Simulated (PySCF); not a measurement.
# Timings for C7H10N2: WP04, PBE0 and more

C7H10N2 (SMILES CN(C)c1ccccn1) has 19 atoms, and is taken here as neutral and with spin multiplicity 1. An NMR calculation at the PBE0/pcSseg-1 level (203 basis functions) finished in 40 s in PySCF, on 1 thread of an Intel Xeon at 2.6 GHz. Every run below took under a minute.

Neighbour distances: C–N 1.33 to 1.44 Å, C–C 1.39 to 1.42 Å, C–H 1.09 to 1.11 Å. NMR calculations, run with PySCF 2.14.0 (with in-house routines). Settings: pcSseg-1 (203 functions); density fitting; continuum solvent, chloroform. Hardware for each run: 1 thread of an Intel Xeon at 2.6 GHz.

| Method | Mean C shielding (ppm) | Mean H shielding (ppm) | HOMO–LUMO gap (eV) | Wall time | Notes |
| --- | --- | --- | --- | --- | --- |
| PBE0 | 77.3 | 26.47 | 5.25 | 40 s | also field gradients |
| WP04 | 64.5 | 26.95 | 4.39 | 38 s |  |
| ωB97X-D | 76.2 | 26.57 | 8.71 | 53 s |  |

No ratio to PBE0 is drawn for WP04 or ωB97X-D, since the runs differ in settings.

Times are wall-clock times, each measured once on a shared host, where other jobs can slow it. Results belong to these settings; their convergence is not shown here.
